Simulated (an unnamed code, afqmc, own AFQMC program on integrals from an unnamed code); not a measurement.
# AlSiH: results and run times by method

AlSiH has 3 atoms, and is taken here with a charge of +1 and with spin multiplicity 4, which need not be its ground state. A run at the CCSD(T)/def2-QZVPP level (170 basis functions) needed 8.5 s in the unnamed code, on 4 threads of an Arm Neoverse V2.

Neighbour distances: Al–Si 2.33 Å, Al–H 1.60 Å. Single points, run with the unnamed code.

| Method | Basis | Energy (hartree) | Correlation energy (hartree) | Wall time | Hardware | Notes |
| --- | --- | --- | --- | --- | --- | --- |
| PBE | 6-31G (28 functions) | −531.77761 | – | 0.78 s | 1 thread, Arm Neoverse V1 | unrestricted |
| B97M-V | 6-31G (28 functions) | −531.93478 | – | 3.5 s | 1 thread, Arm Neoverse V1 | unrestricted |
| r²SCAN | 6-31G (28 functions) | −532.00819 | – | 2.1 s | 1 thread, Arm Neoverse V1 | unrestricted; also forces |
| HF | 6-31G (28 functions) | −531.03118 | – | 0.27 s | 1 thread, Arm Neoverse V1 | unrestricted |
| B3LYP | 6-31G (28 functions) | −532.09558 | – | 0.97 s | 1 thread, Arm Neoverse V1 | unrestricted |
| r²SCANh | 6-31G (28 functions) | −532.00411 | – | 2.0 s | 1 thread, Arm Neoverse V1 | unrestricted |
| ωB97M-V | 6-31G (28 functions) | −532.01666 | – | 5.5 s | 1 thread, Arm Neoverse V1 | unrestricted; also forces |
| B2PLYP | 6-31G (28 functions) | −531.79711 | – | 0.99 s | 1 thread, Arm Neoverse V1 | 10 frozen orbitals; unrestricted |
| MP2 | 6-31G* (40 functions) | −531.13178 | −0.07803 | 0.30 s | 1 thread, Arm Neoverse V1 | 10 frozen orbitals; restricted open-shell |
| RPA@PBE | 6-31G (28 functions) | −531.13456 | −0.12673 | 0.93 s | 1 thread, Arm Neoverse V1 | 10 frozen orbitals; unrestricted |
| MRCISD+Q(5,8) | 6-31G (28 functions) | −531.09644 | – | 1.8 s | 1 thread, Arm Neoverse V1 | frozen core; restricted open-shell; no search from other starts |
| CCSD(T) | 6-31G (28 functions) | −531.09558 | −0.06440 | 0.78 s | 1 thread, Arm Neoverse V1 | 10 frozen orbitals; unrestricted; also forces |
| CCSD(T) | def2-TZVPP (98 functions) | −531.23905 | −0.14220 | 8.0 s | 1 × NVIDIA H100 + 2 threads, AMD EPYC 7R13 (Zen 3) | 10 frozen orbitals; unrestricted |
| CCSD(T) | def2-QZVPP (170 functions) | −531.26037 | −0.14850 | 8.5 s | 4 threads, Arm Neoverse V2 | 10 frozen orbitals; unrestricted |
| CCSDT | cc-pVDZ (41 functions) | −531.21090 | −0.12330 | 21 s | 1 thread, Arm Neoverse V1 | 10 frozen orbitals; restricted open-shell; also forces |
| CCSDT(Q) | 6-31G (28 functions) | −531.09657 | −0.06539 | 2.1 s | 1 thread, Arm Neoverse V1 | 10 frozen orbitals; unrestricted |
| CCSDTQ | 6-31G (28 functions) | −531.09657 | −0.06539 | 12 s | 1 thread, Arm Neoverse V1 | 10 frozen orbitals; unrestricted |
| full CI | 6-31G (28 functions) | −531.09657 | – | 3.3 s | 1 thread, Arm Neoverse V1 | 10 frozen orbitals; restricted open-shell |

No ratio to PBE/6-31G is drawn for the higher levels, because of different hardware or settings or searches for a lower state. CCSDTQ/6-31G lies 0.99 millihartree below CCSD(T)/6-31G. The T1 diagnostic reaches 0.048, so coupled cluster is less dependable here than usual.

The geometry is the same as above. Single point, run with afqmc (an in-house AFQMC program). Settings: cc-pVDZ (41 functions); unrestricted; 7 correlated electrons; integrals made beforehand; AFQMC/HF (phaseless, with the HF trial state; statistical error 0.78 millihartree) on one NVIDIA H100 GPU and 2 threads of an AMD EPYC 7R13 (Zen 3). Result: energy −531.21117 hartree.

The CCSD(T)/def2-QZVPP run was launched with `dft run in.yaml --threads 4 --pin off --events-out ev --progress --plain --max-ram 9574MiB`.

Times are wall-clock times, each measured once on a host shared with other jobs, which makes it rough. Other jobs may have used the GPU too. The times of the unnamed code are those of a development build of December 2026. Unless noted, its times include a search for a lower state from other starts. The results hold for the settings shown, and need not be converged.
